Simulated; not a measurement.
# What r²SCAN and CCSD(T) cost for CH7NSn

CH7NSn (SMILES C[NH2+][SnH2-]) has 10 atoms, and is taken here as neutral and with spin multiplicity 1. A run at the CCSD(T)/def2-TZVP level (154 basis functions) took 36 s, on 2 threads of an Arm Neoverse V2. Every run below took under a minute.

Neighbour distances include: Sn–N 2.44 Å, C–N 1.46 Å, Sn–H 1.79 Å, N–H 1.01 Å. Single points, run with an electronic-structure code. Hardware for each run: 2 threads of an Arm Neoverse V2.

| Method | Basis | Energy (hartree) | Wall time | Notes |
| --- | --- | --- | --- | --- |
| r²SCAN-D4 | def2-SVP (89 functions) | −311.28993 | 1.5 s | no search from other starts; core potential |
| HF | STO-3G (44 functions) | −6058.45425 | 0.33 s |  |

No ratio is drawn from the two times, since the runs differ in settings.

Another geometry was used too. Neighbour distances include: Sn–N 2.42 Å, C–N 1.47 Å, Sn–H 1.81 Å, N–H 1.03 Å. Single point, run with an electronic-structure code. Settings: def2-TZVP (154 functions); core potential. CCSD(T) (6 frozen orbitals) took 36 s on 2 threads of an Arm Neoverse V2. Result: energy −310.52423 hartree, correlation energy −0.76845 hartree.

The CCSD(T)/def2-TZVP run was launched with `dft run input.yaml --threads 2 --pin off --max-ram 4350MiB --events-out events.jsonl --progress --plain --runs-dir runs`.

Times are wall-clock times, each measured once on a shared host, where other jobs can slow it. The program was a development build of December 2026, and later builds may differ in speed. Unless noted, its times include a search for a lower state from other starts. The results hold for the settings shown, and need not be converged.
